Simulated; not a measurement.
# Timings for C4H12Cl2Ga2: PBE, PBE0 and more

C4H12Cl2Ga2 has 20 atoms, and is taken here with a charge of +1 and with spin multiplicity 2. A run at the PBE0-D4/def2-TZVP level (366 basis functions) took 13 s, on 4 threads of an AMD EPYC 9R45 (Zen 5).

Neighbour distances: Ga–Cl 2.40 Å, Ga–C 1.95 Å, C–H 1.10 Å. Single points, computed with an electronic-structure code. Settings: def2-TZVP (366 functions); unrestricted; no search from other starts. Hardware for each run: 4 threads of an AMD EPYC 9R45 (Zen 5).

| Method | Energy (hartree) | Wall time | Notes |
| --- | --- | --- | --- |
| PBE-D4 | −4928.52310 | 5.5 s | started from an earlier run |
| revPBE-D4 | −4929.24482 | 5.5 s | started from an earlier run |
| PBE0-D4 | −4928.69139 | 13 s |  |

No ratio to PBE-D4 is drawn for PBE0-D4, since the runs differ in settings.

The PBE0-D4 run was launched with `dft run in.yaml --threads 4 --pin off --events-out ev --progress --plain --max-ram 6963MiB`.

Each time is the wall time of a single run on a shared host, where other jobs can slow it. The times of the program are those of a development build of December 2026. Results belong to these settings; their convergence is not shown here.
